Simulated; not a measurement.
# How long does r²SCAN take for C3H9OSi?

C3H9OSi (SMILES CC(C)O[SiH2]) has 14 atoms, and is taken here as neutral and with spin multiplicity 2. A run at the r²SCAN-D4/def2-SVP level (119 basis functions) needed 4.5 s, on 2 threads of an Arm Neoverse V1. Every run below took under ten seconds.

Neighbour distances include: Si–O 1.63 Å, C–O 1.40 Å, C–C 1.53 Å, Si–H 1.45 to 1.46 Å. Single points, run with an electronic-structure code. Settings: unrestricted. Each run used 2 threads of an Arm Neoverse V1.

| Method | Basis | Energy (hartree) | Wall time | Notes |
| --- | --- | --- | --- | --- |
| r²SCAN-D4 | def2-SVP (119 functions) | −484.04912 | 4.5 s | no search from other starts |
| HF | STO-3G (38 functions) | −476.87004 | 0.22 s |  |

No cost ratio is given, since the runs differ in settings.

The r²SCAN-D4/def2-SVP run was launched with `dft run input.yaml --threads 2 --pin off --max-ram 4350MiB --events-out events.jsonl --progress --plain --runs-dir runs`.

Times are wall-clock times, each measured once on a shared host, where other jobs can slow it. The times of the program are those of a development build of December 2026. Unless noted, its times include a search for a lower state from other starts. The results hold for the settings shown, and need not be converged.
